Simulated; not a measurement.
# How long does B2PLYP take for W2Co2?

W2Co2 has 4 atoms, and is taken here as neutral and with spin multiplicity 5, which need not be its ground state. A run at the B2PLYP/def2-TZVP level (170 basis functions) needed 68 s, on 4 threads of an Arm Neoverse V1, building on an earlier run. Every run below took under five minutes.

Neighbour distances: W–W 2.21 Å, W–Co 2.21 to 3.26 Å, Co–Co 2.16 Å. Single points, run with an electronic-structure code. Settings: def2-TZVP (170 functions); unrestricted; no search from other starts; core potential; started from an earlier run. Each run used 4 threads of an Arm Neoverse V1.
- PBE-D4: 20 s; energy −2899.30529 hartree
- r²SCAN-D4: 54 s; energy −2899.66157 hartree
- PBE0-D4: 32 s; energy −2899.08208 hartree
- ωB97X-V: 2.2 min; energy −2899.10242 hartree
- B2PLYP (10 frozen orbitals): 68 s; energy −2898.86407 hartree

No ratio to PBE-D4 is drawn for the higher levels, because of a start from an earlier run. ⟨S²⟩ of the unrestricted determinant reaches 8.15, against 6.00 for a pure spin state.

The B2PLYP run was launched with `dft run in.yaml --threads 4 --pin off --events-out ev --progress --plain --max-ram 4787MiB`.

Times are wall-clock times, each measured once on a shared host, where other jobs can slow it. The times of the program are those of a development build of December 2026. The results hold for the settings shown, and need not be converged.
